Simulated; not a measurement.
# What r²SCAN and CCSD(T) cost for CClOSi

CClOSi (SMILES ClC1=[Si+]O1) has 4 atoms, and is taken here with a charge of +1 and with spin multiplicity 1. A run at the CCSD(T)/def2-TZVPP level (146 basis functions) took 9.6 s, on 1 thread of an Arm Neoverse V2. Every run below took under ten seconds.

Neighbour distances: C–Cl 1.63 Å, Si–O 1.85 Å, Si–C 1.89 Å, C–O 1.26 Å. Single points, computed with an electronic-structure code. Each run used 1 thread of an Arm Neoverse V2.
- PBE0 (def2-TZVPD, 166 functions; also forces): 5.1 s; energy −862.33819 hartree, HOMO–LUMO gap 4.82 eV
- CCSD(T) (def2-TZVPP, 146 functions; 12 frozen orbitals): 9.6 s; energy −861.59128 hartree, correlation energy −0.69652 hartree

No cost ratio is given, since the runs differ in settings.

Another geometry was used too. Neighbour distances: C–Cl 1.61 Å, Si–O 1.83 Å, Si–C 1.92 Å, C–O 1.28 Å. Single point, computed with an electronic-structure code. Settings: def2-SVP (64 functions); no search from other starts. r²SCAN-D4 took 1.3 s on 1 thread of an Arm Neoverse V2. Result: energy −862.22046 hartree.

The CCSD(T)/def2-TZVPP run was launched with `dft run input.yaml --threads 1 --pin off --max-ram 2610MiB --events-out events.jsonl --progress --plain --runs-dir runs`.

Each time is the wall time of a single run on a shared host, where other jobs can slow it. The times of the program are those of a development build of December 2026. Unless noted, its times include a search for a lower state from other starts. The results hold for the settings shown, and need not be converged.
